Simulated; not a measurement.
# Timings for In5N6: PBE, PBE0 and more

In5N6 has 11 atoms, and is taken here with a charge of +1 and with spin multiplicity 1. A run at the PBE0-D4/def2-TZVP level (436 basis functions) needed 5.7 min, on 4 threads of an Arm Neoverse V1.

Neighbour distances: In–In 2.98 to 3.13 Å, In–N 1.99 to 2.17 Å. Single points, computed with an electronic-structure code. Settings: def2-TZVP (436 functions); no search from other starts; core potential. Each run used 4 threads of an Arm Neoverse V1.

| Method | Energy (hartree) | HOMO–LUMO gap (eV) | Wall time | Notes |
| --- | --- | --- | --- | --- |
| PBE-D4 | −1278.44831 | – | 35 s | started from an earlier run |
| revPBE-D4 | −1278.97425 | – | 50 s | started from an earlier run |
| PBE0-D4 | −1278.29479 | 1.01 | 5.7 min |  |

No ratio to PBE-D4 is drawn for PBE0-D4, since the runs differ in settings.

The PBE0-D4 run was launched with `dft run in.yaml --threads 4 --pin off --events-out ev --progress --plain --max-ram 6963MiB`.

Each time is the wall time of a single run on a shared host, where other jobs can slow it. The program was a development build of December 2026, and later builds may differ in speed. Results belong to these settings; their convergence is not shown here.
